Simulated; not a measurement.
What PBE and r²SCAN cost for TiNbP3O12

The system is a periodic cell of composition TiNbP3O12. A run at the r²SCAN level (34 atoms, 3×3×3 k mesh) took 3.3 min, on 1 thread of an Arm Neoverse V1. Every run below took under five minutes.

Cell: 34 atoms, space group R3c, edges of 8.949 Å, angles of 58.4°, 14.36 Å³ per atom. Single points with forces, stress, populations and field gradients, computed with an electronic-structure code. Settings: a 3×3×3 k mesh; no spin polarisation. Each run used 1 thread of an Arm Neoverse V1.

Method  Basis        Gap (eV)  Pressure (GPa)  Largest force (eV/Å)  Wall time  Notes
PBE     PAW, 420 eV  2.82      −0.9            0.421                 1.8 min    also fields on a grid
r²SCAN  PAW, 500 eV  3.17      −5.6            0.330                 3.3 min

No ratio is drawn from the two times, since the runs differ in settings.

The r²SCAN run was launched with:
    dft run input.yaml --threads 1 --pin off --max-ram 2560MiB --backend cpu --events-out ev --progress --plain --runs-dir out

Times are wall-clock times, each measured once on a host shared with other jobs, which makes it rough. The program was a development build of December 2026, and later builds may differ in speed. Gaps are read on the k mesh, which can miss the band edges. Results belong to these settings; their convergence is not shown here.
